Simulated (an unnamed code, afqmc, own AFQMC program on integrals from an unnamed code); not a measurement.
# What PBE and CCSDTQ cost for WH

WH has 2 atoms, and is taken here as neutral and with spin multiplicity 4, which need not be its ground state. A run at the CCSDTQ/def2-TZVP level (46 basis functions) took 67 s in the unnamed code, on one NVIDIA H100 GPU and 2 threads of an AMD EPYC 7R13 (Zen 3).

Neighbour distances: W–H 1.69 Å. The geometry need not be a minimum. Single points, computed with the unnamed code. Settings: core potential.

| Method | Basis | Energy (hartree) | Correlation energy (hartree) | Wall time | Hardware | Notes |
| --- | --- | --- | --- | --- | --- | --- |
| PBE | def2-TZVP (46 functions) | −67.54529 | – | 13 s | 1 thread, AMD EPYC 7R13 (Zen 3) | unrestricted |
| r²SCAN | def2-TZVP (46 functions) | −67.55354 | – | 20 s | 1 thread, AMD EPYC 7R13 (Zen 3) | unrestricted |
| HF | def2-TZVP (46 functions) | −66.86860 | – | 1.7 s | 1 thread, AMD EPYC 7R13 (Zen 3) | unrestricted |
| B3LYP | def2-TZVP (46 functions) | −67.54276 | – | 5.5 s | 1 thread, AMD EPYC 7R13 (Zen 3) | unrestricted |
| PBE0 | def2-TZVP (46 functions) | −67.50272 | – | 4.2 s | 1 thread, AMD EPYC 7R13 (Zen 3) | unrestricted |
| ωB97M-V | def2-TZVP (46 functions) | −67.41611 | – | 17 s | 1 thread, AMD EPYC 7R13 (Zen 3) | unrestricted |
| B2PLYP | def2-TZVP (46 functions) | −67.30680 | – | 9.0 s | 1 thread, AMD EPYC 7R13 (Zen 3) | 4 frozen orbitals; unrestricted |
| RPA@PBE | def2-TZVP (46 functions) | −67.07506 | −0.22493 | 11 s | 1 thread, AMD EPYC 7R13 (Zen 3) | 4 frozen orbitals; unrestricted |
| SC-NEVPT2(5,5) | def2-TZVP (46 functions) | −66.96215 | – | 2.7 s | 1 thread, AMD EPYC 7R13 (Zen 3) | frozen core; restricted open-shell |
| CCSD(T) | def2-TZVP (46 functions) | −66.99127 | −0.14198 | 8.0 s | 1 thread, AMD EPYC 7R13 (Zen 3) | 4 frozen orbitals; restricted open-shell |
| CCSD(T) | def2-TZVPP (70 functions) | −67.01291 | −0.16268 | 21 s | 1 thread, Intel Xeon 6975P-C (Granite Rapids) | 4 frozen orbitals; restricted open-shell; also forces |
| CCSDT(Q) | def2-TZVP (46 functions) | −66.99405 | −0.14476 | 23 s | 1 thread, AMD EPYC 7R13 (Zen 3) | 4 frozen orbitals; restricted open-shell |
| CCSDTQ | def2-TZVP (46 functions) | −66.99409 | −0.14480 | 67 s | 1 × NVIDIA H100 + 2 threads, AMD EPYC 7R13 (Zen 3) | 4 frozen orbitals; restricted open-shell |

No ratio to PBE/def2-TZVP is drawn for the higher levels, because of different hardware or settings or searches for a lower state. ⟨S²⟩ of the unrestricted determinant reaches 4.60, against 3.75 for a pure spin state. CCSDTQ/def2-TZVP lies 2.82 millihartree below CCSD(T)/def2-TZVP.

The geometry is the same as above. Single point, run with afqmc (an in-house AFQMC program). Settings: def2-TZVP (46 functions); restricted open-shell; 7 correlated electrons; integrals made beforehand. AFQMC/HF (phaseless, with the HF trial state; statistical error 1.67 millihartree) result: energy −66.98177 hartree.

The CCSDTQ/def2-TZVP run was launched with `dft run in.yaml --threads 2 --pin off --events-out ev --progress --plain --max-ram 49920MiB --backend cuda --devices 0, --max-vram 37GiB`.

Times are wall-clock times, each measured once on a shared host, where other jobs can slow it. Other jobs may have used the GPU too. The unnamed code was a development build of December 2026, and later builds may differ in speed. Unless noted, its times include a search for a lower state from other starts. Results belong to these settings; their convergence is not shown here.
